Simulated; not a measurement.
# How long does CCSD(T) take for C4H6N2OS2?

C4H6N2OS2 (SMILES SCCOc1ncsn1) has 15 atoms, and is taken here as neutral and with spin multiplicity 1. A run at the CCSD(T)/def2-SVP level (164 basis functions) took 82 s, on 4 threads of an Arm Neoverse V1. Every run below took under five minutes.

Neighbour distances include: N–S 1.67 Å, C–S 1.73 to 1.84 Å, C–O 1.33 to 1.43 Å, C–N 1.30 to 1.37 Å. Single points, computed with an electronic-structure code. Hardware for each run: 4 threads of an Arm Neoverse V1.

| Method | Basis | Energy (hartree) | Correlation energy (hartree) | Wall time | Notes |
| --- | --- | --- | --- | --- | --- |
| MP2 | def2-TZVPP (385 functions) | −1135.54360 | −1.62767 | 22 s | 17 frozen orbitals |
| CCSD(T) | def2-SVP (164 functions) | −1134.65020 | −1.41236 | 82 s | 17 frozen orbitals |

No cost ratio is given, since the runs differ in settings.

Another geometry was used too. Neighbour distances include: N–S 1.63 Å, C–S 1.72 to 1.82 Å, C–O 1.32 to 1.42 Å, C–N 1.29 to 1.36 Å. Single point, computed with an electronic-structure code. Settings: def2-SVP (164 functions); no search from other starts. r²SCAN-D4 took 3.3 s on 4 threads of an Arm Neoverse V1. Result: energy −1136.38927 hartree.

The CCSD(T)/def2-SVP run was launched with `dft run input.yaml --threads 4 --pin off --max-ram 7830MiB --events-out events.jsonl --progress --plain --runs-dir runs`.

Each time is the wall time of a single run on a shared host, where other jobs can slow it. The program was a development build of December 2026, and later builds may differ in speed. Unless noted, its times include a search for a lower state from other starts. Results belong to these settings; their convergence is not shown here.
